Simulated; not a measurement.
C5H3ClO2: results and run times by method

C5H3ClO2 (SMILES C=C1C=C(Cl)C(=O)O1) has 11 atoms, and is taken here as neutral and with spin multiplicity 1. A run at the CCSD(T)/def2-SVP level (131 basis functions) took 20 s, on 4 threads of an Arm Neoverse V1. Every run below took under a minute.

Neighbour distances: C–Cl 1.71 Å, C–O 1.19 to 1.38 Å, C–C 1.34 to 1.49 Å, C–H 1.09 Å. Single points, computed with an electronic-structure code. Each run used 4 threads of an Arm Neoverse V1.

Method   Basis                       Energy (hartree)  Correlation energy (hartree)  Wall time  Notes
MP2      def2-TZVPP (301 functions)  −801.84304        −1.41409                      7.5 s      12 frozen orbitals
CCSD(T)  def2-SVP (131 functions)    −801.08416        −1.21333                      20 s       12 frozen orbitals

No cost ratio is given, since the runs differ in settings.

Another geometry was used too. Neighbour distances: C–Cl 1.69 Å, C–O 1.19 to 1.38 Å, C–C 1.33 to 1.49 Å, C–H 1.07 Å. Single point, run with an electronic-structure code. Settings: def2-SVP (131 functions); no search from other starts. r²SCAN-D4 took 1.6 s on 4 threads of an Arm Neoverse V1. Result: energy −802.35122 hartree.

The CCSD(T)/def2-SVP run was launched with:
    dft run input.yaml --threads 4 --pin off --max-ram 7830MiB --events-out events.jsonl --progress --plain --runs-dir runs

Each time is the wall time of a single run on a host shared with other jobs, which makes it rough. The times of the program are those of a development build of December 2026. Unless noted, its times include a search for a lower state from other starts. The results hold for the settings shown, and need not be converged.
